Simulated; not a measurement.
# Si2NH4: results and run times by method

Si2NH4 (SMILES N=[Si][SiH3]) has 7 atoms, and is taken here as neutral and with spin multiplicity 2. A run at the r²SCAN-D4/def2-SVP level (70 basis functions) needed 2.8 s, on 1 thread of an Intel Xeon Platinum 8259CL (Cascade Lake). Every run below took under ten seconds.

Neighbour distances: Si–Si 2.30 Å, Si–N 1.61 Å, Si–H 1.48 Å, N–H 1.01 Å. Single points, computed with an electronic-structure code. Settings: unrestricted. Each one ran with 1 thread of an Intel Xeon Platinum 8259CL (Cascade Lake).

| Method | Basis | Energy (hartree) | Wall time | Notes |
| --- | --- | --- | --- | --- |
| r²SCAN-D4 | def2-SVP (70 functions) | −635.74166 | 2.8 s | no search from other starts |
| HF | STO-3G (27 functions) | −627.15540 | 0.57 s |  |

No cost ratio is given, since the runs differ in settings. ⟨S²⟩ of the unrestricted determinant reaches 1.35, against 0.75 for a pure spin state.

The r²SCAN-D4/def2-SVP run was launched with `dft run input.yaml --threads 1 --pin off --max-ram 2610MiB --events-out events.jsonl --progress --plain --runs-dir runs`.

Times are wall-clock times, each measured once on a host shared with other jobs, which makes it rough. The program was a development build of December 2026, and later builds may differ in speed. Unless noted, its times include a search for a lower state from other starts. The results hold for the settings shown, and need not be converged.
